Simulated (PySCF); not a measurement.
# Timings for SnH2SCl4: PBE, CCSD(T) and more

SnH2SCl4 has 8 atoms, and is taken here as neutral and with spin multiplicity 1. A run at the CCSD(T)/def2-SVP level (126 basis functions) needed 4.0 min in PySCF, on 2 threads of an Intel Xeon Platinum 8259CL (Cascade Lake).

Neighbour distances: Sn–Cl 2.30 to 2.66 Å, Sn–S 2.54 Å, Cl–H 1.63 Å, S–H 1.35 to 1.57 Å. The geometry comes from a search for a transition state. Single points, computed with PySCF 2.14.0. Settings: density fitting; core potential. Hardware for each run: 2 threads of an Intel Xeon Platinum 8259CL (Cascade Lake).

| Method | Basis | Energy (hartree) | Correlation energy (hartree) | HOMO–LUMO gap (eV) | Dipole (D) | Wall time | Notes |
| --- | --- | --- | --- | --- | --- | --- | --- |
| PBE-D4 | def2-TZVPP (288 functions) | −2453.81023 | – | 3.25 | 3.11 | 56 s |  |
| SVWN5 | def2-TZVPP (288 functions) | −2447.10774 | – | 3.11 | 3.14 | 43 s |  |
| r²SCAN-D4 | def2-TZVPP (288 functions) | −2454.66140 | – | 3.67 | 3.21 | 79 s |  |
| B3LYP-D4 | def2-TZVPP (288 functions) | −2454.88037 | – | 4.76 | 3.21 | 44 s |  |
| PBE0-D4 | def2-TZVPP (288 functions) | −2453.99206 | – | 5.29 | 3.23 | 34 s |  |
| ωB97M-V | def2-TZVPP (288 functions) | −2454.55370 | – | 9.33 | 3.24 | 2.6 min |  |
| PBE-QIDH | def2-TZVPP (288 functions) | −2453.36404 | – | – | – | 36 s | 29 frozen orbitals |
| MP2 | def2-TZVPP (288 functions) | −2451.51984 | −1.28318 | – | – | 14 s | 29 frozen orbitals |
| CCSD(T) | def2-SVP (126 functions) | −2450.33389 | −0.88062 | – | – | 4.0 min | 29 frozen orbitals |

With matching settings and hardware, ωB97M-V/def2-TZVPP took about 2.7 times as long as PBE-D4/def2-TZVPP, PBE-QIDH/def2-TZVPP about 0.64 times and MP2/def2-TZVPP about 0.25 times. A ratio under one can come from fewer iterations or a quieter host. No ratio to PBE-D4/def2-TZVPP is drawn for B3LYP-D4/def2-TZVPP, PBE0-D4/def2-TZVPP or CCSD(T)/def2-SVP, because of different settings or possibly different loads on the hosts.

The CCSD(T)/def2-SVP run was launched with `python input.py`.

Times are wall-clock times, each measured once on a shared host, where other jobs can slow it. The results hold for the settings shown, and need not be converged.
